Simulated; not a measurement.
# Timings for La8InAl7O24: PBE, HSE06 and more

The system is a supercell of composition La8InAl7O24 with a charge of +1 per cell. A run at the HSE06 level (40 atoms, 1×1×1 shifted k mesh) took 4.0 min, on 8 threads of an Arm Neoverse V1, building on an earlier run. Every run below took under five minutes.

Cell: 40 atoms, edges of 5.395, 10.789 and 10.789 Å, angles of 60.2°, 11.16 Å³ per atom. Single points with forces, run with an electronic-structure code. Settings: a 1×1×1 shifted k mesh; spin-polarised; total moment held. Each one ran with 8 threads of an Arm Neoverse V1.

| Method | Basis | Gap (eV) | Largest force (eV/Å) | Net moment (μB) | Wall time | Notes |
| --- | --- | --- | --- | --- | --- | --- |
| LDA | PAW (an earlier set), 420 eV | 0.06 | 0.077 | 1.00 | 13 s |  |
| PBE | PAW (an earlier set), 550 eV | 0.06 | 0.024 | 1.00 | 15 s |  |
| r²SCAN | PAW (an earlier set), 500 eV | 0.08 | 0.158 | 1.00 | 25 s |  |
| HSE06 | PAW (an earlier set), 420 eV | 0.44 | 0.197 | 1.00 | 4.0 min | started from an earlier run; also populations, field gradients and analysis of states |

No ratio to PBE is drawn for r²SCAN or HSE06, since the runs differ in settings. The gap is 0.38 eV wider with HSE06 than with LDA. At one k point in this cell, the results of HSE06 may be off.

The HSE06 run was launched with `dft run input.yaml --threads 8 --pin off --max-ram 18841MiB --backend cpu --events-out ev --progress --plain --runs-dir out`.

Times are wall-clock times, each measured once on a host shared with other jobs, which makes it rough. The times of the program are those of a development build of December 2026. With spin, its times can include a search for a lower state. Gaps lie between the cell's highest filled and lowest empty level on the k mesh. The 1×1×1 mesh is coarse, and a denser one would cost more. The results hold for the settings shown, and need not be converged.
